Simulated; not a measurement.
# How long does CCSD(T) take for GaSiNHO?

GaSiNHO (SMILES O=[Si][NH][Ga]) has 5 atoms, and is taken here as neutral and with spin multiplicity 2. A run at the CCSD(T)/def2-SVP level (83 basis functions) needed 14 s, on 1 thread of an Intel Xeon 6975P-C (Granite Rapids). Every run below took under a minute.

Neighbour distances: Ga–N 1.92 Å, Si–O 1.55 Å, Si–N 1.72 Å, N–H 1.03 Å. Single points, computed with an electronic-structure code. Settings: unrestricted. Each one ran with 1 thread of an Intel Xeon 6975P-C (Granite Rapids).
- MP2 (def2-TZVPP, 166 functions; 16 frozen orbitals): 15 s; energy −2342.90604 hartree, correlation energy −0.73714 hartree
- CCSD(T) (def2-SVP, 83 functions; 16 frozen orbitals): 14 s; energy −2342.29059 hartree, correlation energy −0.64974 hartree

No cost ratio is given, since the runs differ in settings.

The CCSD(T)/def2-SVP run was launched with `dft run input.yaml --threads 1 --pin off --max-ram 2610MiB --events-out events.jsonl --progress --plain --runs-dir runs`.

Times are wall-clock times, each measured once on a shared host, where other jobs can slow it. The times of the program are those of a development build of December 2026. Unless noted, its times include a search for a lower state from other starts. The results hold for the settings shown, and need not be converged.
